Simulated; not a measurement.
WZn15Sn16P32: results and run times by method

The system is a supercell of composition WZn15Sn16P32. A run at the HSE06 level (64 atoms, 1×1×1 shifted k mesh) finished in 44 s, on one NVIDIA GB300 GPU and 8 threads of an Arm Neoverse V2. Every run below took under a minute.

Cell: 64 atoms, edges of 11.244, 11.244 and 11.281 Å, angles of 90°, 22.28 Å³ per atom. Single point with forces, populations and analysis of states, computed with an electronic-structure code. Settings: plane waves to 420 eV with PAW; a 1×1×1 shifted k mesh; no spin polarisation; symmetry off. HSE06 took 44 s on one NVIDIA GB300 GPU and 8 threads of an Arm Neoverse V2. Result: gap 1.09 eV, largest force 0.427 eV/Å.

Starting cell: 64 atoms, edges of 11.244, 11.244 and 11.281 Å, angles of 90°, 22.28 Å³ per atom. Its atoms' positions may differ from those above. Relaxation of the atoms, computed with an electronic-structure code. Further output: populations. Settings: plane waves to 420 eV with PAW; a 1×1×1 shifted k mesh; no spin polarisation; symmetry off. PBEsol took 9.6 s on one NVIDIA GB300 GPU and 8 threads of an Arm Neoverse V2. Result: gap 0.47 eV.

The HSE06 run was launched with:
    dft run in.yaml --threads 8 --pin off --max-ram 118750MiB --runs-dir r --events-out ev --progress --plain --backend cuda --devices 0,

Times are wall-clock times, each measured once on a shared host, where other jobs can slow it. Other jobs may have used the GPU too. The program was a development build of December 2026, and later builds may differ in speed. Gaps lie between the cell's highest filled and lowest empty level on the k mesh. Results belong to these settings; their convergence is not shown here.
